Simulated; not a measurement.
Timings for CH4F2OSi: PBE, CCSD(T) and more

CH4F2OSi has 9 atoms, and is taken here as neutral and with spin multiplicity 1. A run at the CCSD(T)/def2-TZVPP level (222 basis functions) took 88 s, on 4 threads of an Arm Neoverse V2.

Neighbour distances include: Si–F 1.58 to 1.59 Å, Si–O 1.94 Å, Si–C 1.70 Å, O–H 0.97 to 0.98 Å. The geometry need not be a minimum. Single points, computed with an electronic-structure code. Each one ran with 4 threads of an Arm Neoverse V2.

Method     Basis                       Energy (hartree)  Correlation energy (hartree)  HOMO–LUMO gap (eV)  Wall time  Notes
BLYP-D4    def2-TZVPP (222 functions)  −605.12110        –                             –                   1.4 s
PBE-D4     def2-TZVPP (222 functions)  −604.68965        –                             –                   1.2 s
B97M-V     def2-TZVPP (222 functions)  −604.99079        –                             –                   5.5 s
r²SCAN-D4  def2-TZVPP (222 functions)  −604.99374        –                             –                   2.8 s
HF         STO-3G (33 functions)       −595.15912        –                             –                   0.10 s
B3LYP-D4   def2-TZVPP (222 functions)  −605.19126        –                             –                   1.6 s
PBE0-D4    def2-TZVPP (222 functions)  −604.72040        –                             5.15                1.9 s
ωB97M-V    def2-TZVPP (222 functions)  −605.05065        –                             –                   4.6 s
PBE-QIDH   def2-TZVPP (222 functions)  −604.59632        –                             –                   3.3 s      9 frozen orbitals
MP2        def2-QZVPP (418 functions)  −604.26569        −1.13283                      –                   12 s       9 frozen orbitals
RPA@PBE    def2-TZVPP (222 functions)  −604.65078        −1.60554                      –                   3.3 s      9 frozen orbitals
CCSD(T)    def2-TZVPP (222 functions)  −604.20392        −1.09566                      –                   88 s       9 frozen orbitals

With matching settings and hardware, PBE-QIDH/def2-TZVPP took about 2.6 times as long as PBE-D4/def2-TZVPP, RPA@PBE/def2-TZVPP about 2.6 times and CCSD(T)/def2-TZVPP about 70 times. No ratio to PBE-D4/def2-TZVPP is drawn for MP2/def2-QZVPP, since the runs differ in settings.

The CCSD(T)/def2-TZVPP run was launched with:
    dft run in.yaml --threads 4 --pin off --events-out ev --progress --plain --max-ram 9574MiB

Times are wall-clock times, each measured once on a host shared with other jobs, which makes it rough. The times of the program are those of a development build of December 2026. Unless noted, its times include a search for a lower state from other starts. The results hold for the settings shown, and need not be converged.
